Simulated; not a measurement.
# The cost of calculations on GeI2Cl2

GeI2Cl2 (SMILES [Cl][Ge]([Cl])([I])[I]) has 5 atoms, and is taken here as neutral and with spin multiplicity 3, which need not be its ground state. A run at the PBE0/def2-SVPD level (162 basis functions) needed 77 s, on 2 threads of an Arm Neoverse V1. Every run below took under five minutes.

Neighbour distances: Ge–I 2.49 Å, Ge–Cl 2.14 Å. Single point, computed with an electronic-structure code. Settings: def2-SVPD (162 functions); unrestricted; core potential. PBE0 took 77 s on 2 threads of an Arm Neoverse V1. Result: energy −3591.77618 hartree.

Another geometry was used too. Neighbour distances: Ge–I 2.53 Å, Ge–Cl 2.12 Å. Single point, run with an electronic-structure code. Settings: def2-SVP (120 functions); unrestricted; no search from other starts; core potential. r²SCAN-D4 took 8.1 s on 2 threads of an Arm Neoverse V1. Result: energy −3592.47961 hartree.

The PBE0/def2-SVPD run was launched with `dft run input.yaml --threads 2 --pin off --max-ram 5220MiB --events-out events.jsonl --progress --plain --runs-dir runs`.

Times are wall-clock times, each measured once on a host shared with other jobs, which makes it rough. The program was a development build of December 2026, and later builds may differ in speed. Unless noted, its times include a search for a lower state from other starts. The results hold for the settings shown, and need not be converged.
